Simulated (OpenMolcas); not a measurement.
# Si5H10: results and run times by method

Si5H10 (SMILES [SiH2]1[SiH2][SiH2][SiH2][SiH2]1) has 15 atoms, and is taken here as neutral and with spin multiplicity 3, which need not be its ground state. A run at the B3LYP/6-31G* level (110 basis functions) finished in 2.3 min in OpenMolcas, on 1 thread of an Intel Xeon 6975P-C (Granite Rapids). Every run below took under ten minutes.

Neighbour distances: Si–Si 2.34 to 2.36 Å, Si–H 1.49 Å. Single points, run with OpenMolcas 26.06. Settings: 6-31G* (110 functions); unrestricted. Each one ran with 1 thread of an Intel Xeon 6975P-C (Granite Rapids).

| Method | Energy (hartree) | Dipole (D) | Wall time |
| --- | --- | --- | --- |
| PBE | −1452.42684 | 0.72 | 2.4 min |
| SVWN5 | −1447.32463 | 5.71 | 1.7 min |
| M06-L | −1453.18637 | 0.89 | 4.1 min |
| r²SCAN | −1453.05585 | 0.91 | 3.8 min |
| HF | −1450.16248 | 1.22 | 31 s |
| B3LYP | −1453.28116 | 0.95 | 2.3 min |
| BHLYP | −1453.15726 | 1.26 | 7.1 min |
| PBE0 | −1452.57373 | 1.07 | 2.6 min |

On like hardware and at like settings, r²SCAN took about 1.5 times as long as PBE, and PBE0 about 1.1 times.

The B3LYP run was launched with `pymolcas calc.inp > calc.log`.

Times are wall-clock times, each measured once on a shared host, where other jobs can slow it. The results hold for the settings shown, and need not be converged.
